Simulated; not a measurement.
# What PBE and r²SCAN cost for BaSc2O4

The system is a periodic cell of composition BaSc2O4. A run at the r²SCAN level (42 atoms, 5×5×2 k mesh) took 2.5 min, on 4 threads of an Arm Neoverse V1. Every run below took under ten minutes.

Starting cell: 42 atoms, space group C2/c, edges of 5.714, 5.714 and 20.650 Å, angles of 90°, 90° and 61.1°, 14.05 Å³ per atom. Relaxation of the atoms, computed with an electronic-structure code. Further output: populations, fields on a grid and field gradients. Settings: plane waves to 420 eV with PAW; a 5×5×2 k mesh; no spin polarisation. PBE took 7.5 min on 4 threads of an Arm Neoverse V1. Result: gap 3.96 eV.

Cell: 42 atoms, space group C2/c, edges of 5.714, 5.714 and 20.650 Å, angles of 90°, 90° and 61.1°, 14.05 Å³ per atom. Single point with forces, stress, populations and field gradients, run with an electronic-structure code. Settings: plane waves to 500 eV with PAW; a 5×5×2 k mesh; no spin polarisation. r²SCAN took 2.5 min on 4 threads of an Arm Neoverse V1. Result: gap 4.43 eV, pressure −0.7 GPa, largest force 0.114 eV/Å.

The r²SCAN run was launched with `dft run input.yaml --threads 4 --pin off --max-ram 8192MiB --backend cpu --events-out ev --progress --plain --runs-dir out`.

Times are wall-clock times, each measured once on a host shared with other jobs, which makes it rough. The times of the program are those of a development build of December 2026. Gaps are read on the k mesh, which can miss the band edges. The results hold for the settings shown, and need not be converged.
